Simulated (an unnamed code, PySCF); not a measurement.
# C3H11BN2 at 3 levels of theory: results, times and hardware

C3H11BN2 (SMILES CNBN(C)C) has 17 atoms, and is taken here as neutral and with spin multiplicity 1. An NMR calculation at the PBE0/pcSseg-1 level (157 basis functions) finished in PySCF.

Neighbour distances include: C–N 1.44 Å, B–N 1.40 to 1.41 Å, N–H 1.01 Å, C–H 1.09 to 1.10 Å. Single points, run with the unnamed code. Each one ran with 4 threads of an Arm Neoverse V1.
- r²SCAN-D4 (def2-SVP, 139 functions; no search from other starts): 1.7 s; energy −255.00695 hartree
- HF (STO-3G, 41 functions): 0.16 s; energy −250.56295 hartree

No cost ratio is given, since the runs differ in settings.

Neighbour distances include: C–N 1.44 Å, B–N 1.40 to 1.41 Å, N–H 1.01 Å, C–H 1.09 to 1.10 Å. NMR calculation, run with PySCF 2.14.0 (with in-house routines). Settings: pcSseg-1 (157 functions); density fitting; PBE0. Result: mean C shielding 147.0 ppm, mean H shielding 28.90 ppm, HOMO–LUMO gap 7.38 eV.

The r²SCAN-D4/def2-SVP run was launched with `dft run input.yaml --threads 4 --pin off --max-ram 7830MiB --events-out events.jsonl --progress --plain --runs-dir runs`.

Each time is the wall time of a single run on a host shared with other jobs, which makes it rough. The times of the unnamed code are those of a development build of December 2026. Unless noted, its times include a search for a lower state from other starts. The results hold for the settings shown, and need not be converged.
